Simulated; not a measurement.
# What PBE and CCSD(T) cost for CHILiSi

CHILiSi has 5 atoms, and is taken here with a charge of +1 and with spin multiplicity 1. A run at the CCSD(T)/def2-TZVPP level (156 basis functions) took 56 s, on 2 threads of an Arm Neoverse V1. Every run below took under a minute.

Neighbour distances include: C–I 1.99 Å, Li–I 2.88 Å, Si–C 1.68 Å, Li–C 2.12 Å. Single points, run with an electronic-structure code. Settings: def2-TZVPP (156 functions); core potential. Each one ran with 2 threads of an Arm Neoverse V1.

| Method | Energy (hartree) | Correlation energy (hartree) | HOMO–LUMO gap (eV) | Wall time | Notes |
| --- | --- | --- | --- | --- | --- |
| PBE-D4 | −632.90384 | – | – | 2.3 s |  |
| r²SCAN-D4 | −633.18807 | – | – | 5.5 s |  |
| B3LYP-D4 | −633.25200 | – | – | 3.4 s |  |
| PBE0-D4 | −632.94763 | – | 3.53 | 3.1 s |  |
| ωB97M-V | −633.05795 | – | – | 13 s |  |
| CCSD(T) | −632.00823 | −0.82250 | – | 56 s | 10 frozen orbitals |

With matching settings and hardware, r²SCAN-D4 took about 2.4 times as long as PBE-D4, ωB97M-V about 5.8 times and CCSD(T) about 25 times.

The CCSD(T) run was launched with `dft run in.yaml --threads 2 --pin off --events-out ev --progress --plain --max-ram 4352MiB`.

Times are wall-clock times, each measured once on a host shared with other jobs, which makes it rough. The program was a development build of December 2026, and later builds may differ in speed. Unless noted, its times include a search for a lower state from other starts. The results hold for the settings shown, and need not be converged.
